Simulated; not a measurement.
# GaBH4 at 3 levels of theory: results, times and hardware

GaBH4 (SMILES [BH3-][GaH+]) has 6 atoms, and is taken here as neutral and with spin multiplicity 1. A run at the CCSD(T)/def2-TZVPP level (135 basis functions) needed 8.1 s, on 1 thread of an Intel Xeon 6975P-C (Granite Rapids). Every run below took under ten seconds.

Neighbour distances: Ga–B 2.01 Å, Ga–H 1.60 Å, B–H 1.22 Å. Single points, run with an electronic-structure code. Each one ran with 1 thread of an Intel Xeon 6975P-C (Granite Rapids).
- PBE0 (def2-TZVPD, 127 functions; also forces): 1.9 s; energy −1951.77562 hartree, HOMO–LUMO gap 5.43 eV, dipole 3.49 D
- CCSD(T) (def2-TZVPP, 135 functions; 10 frozen orbitals): 8.1 s; energy −1950.60143 hartree, correlation energy −0.39130 hartree

No cost ratio is given, since the runs differ in settings.

Another geometry was used too. Neighbour distances: Ga–B 2.19 Å, Ga–H 1.80 Å, B–H 1.18 Å. Single point, run with an electronic-structure code. Settings: def2-SVP (66 functions); no search from other starts. r²SCAN-D4 took 0.74 s on 1 thread of an Intel Xeon 6975P-C (Granite Rapids). Result: energy −1951.74968 hartree, HOMO–LUMO gap 3.89 eV.

The CCSD(T)/def2-TZVPP run was launched with `dft run input.yaml --threads 1 --pin off --max-ram 2610MiB --events-out events.jsonl --progress --plain --runs-dir runs`.

Times are wall-clock times, each measured once on a host shared with other jobs, which makes it rough. The times of the program are those of a development build of December 2026. Unless noted, its times include a search for a lower state from other starts. The results hold for the settings shown, and need not be converged.
